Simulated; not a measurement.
# How long does MP2 take for Pb2Te4?

Pb2Te4 has 6 atoms, and is taken here with a charge of +1 and with spin multiplicity 2. A run at the MP2/def2-TZVP level (300 basis functions) took 61 s, on 4 threads of an Arm Neoverse V2, building on an earlier run.

Neighbour distances: Pb–Te 3.02 to 3.17 Å, Te–Te 2.76 to 3.33 Å. Single points, computed with an electronic-structure code. Settings: def2-TZVP (300 functions); unrestricted; no search from other starts; core potential; started from an earlier run. Each one ran with 4 threads of an Arm Neoverse V2.
- PBE-D4 (also forces): 17 s; energy −1457.96709 hartree
- revPBE-D4: 16 s; energy −1458.27083 hartree
- r²SCAN-D4: 38 s; energy −1458.49597 hartree
- HSE06-D4: 48 s; energy −1457.94850 hartree
- PBE0-D4: 68 s; energy −1457.95414 hartree
- MP2 (24 frozen orbitals): 61 s; energy −1454.33709 hartree, correlation energy −2.64275 hartree

No ratio to PBE-D4 is drawn for the higher levels, since the runs differ in settings.

The MP2 run was launched with `dft run in.yaml --threads 4 --pin off --events-out ev --progress --plain --max-ram 6963MiB`.

Times are wall-clock times, each measured once on a shared host, where other jobs can slow it. The program was a development build of December 2026, and later builds may differ in speed. Results belong to these settings; their convergence is not shown here.
